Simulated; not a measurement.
# The cost of calculations on CH8AlN

CH8AlN (SMILES [CH3][AlH2-][NH3+]) has 11 atoms, and is taken here as neutral and with spin multiplicity 3, which need not be its ground state. A run at the PBE0/def2-TZVPD level (189 basis functions) took 45 s, on 2 threads of an Arm Neoverse V1.

Neighbour distances include: Al–N 2.10 Å, Al–C 1.99 Å, Al–H 1.62 Å, N–H 1.03 Å. Single point, computed with an electronic-structure code. Settings: def2-TZVPD (189 functions); unrestricted. PBE0 took 45 s on 2 threads of an Arm Neoverse V1. Result: energy −339.72021 hartree.

Another geometry was used too. Neighbour distances include: Al–N 2.08 Å, Al–C 2.00 Å, Al–H 1.57 Å, N–H 1.02 Å. Single point, computed with an electronic-structure code. Settings: def2-SVP (86 functions); unrestricted; no search from other starts. r²SCAN-D4 took 3.3 s on 2 threads of an Arm Neoverse V1. Result: energy −339.65773 hartree.

The PBE0/def2-TZVPD run was launched with `dft run input.yaml --threads 2 --pin off --max-ram 4350MiB --events-out events.jsonl --progress --plain --runs-dir runs`.

Times are wall-clock times, each measured once on a shared host, where other jobs can slow it. The times of the program are those of a development build of December 2026. Unless noted, its times include a search for a lower state from other starts. The results hold for the settings shown, and need not be converged.
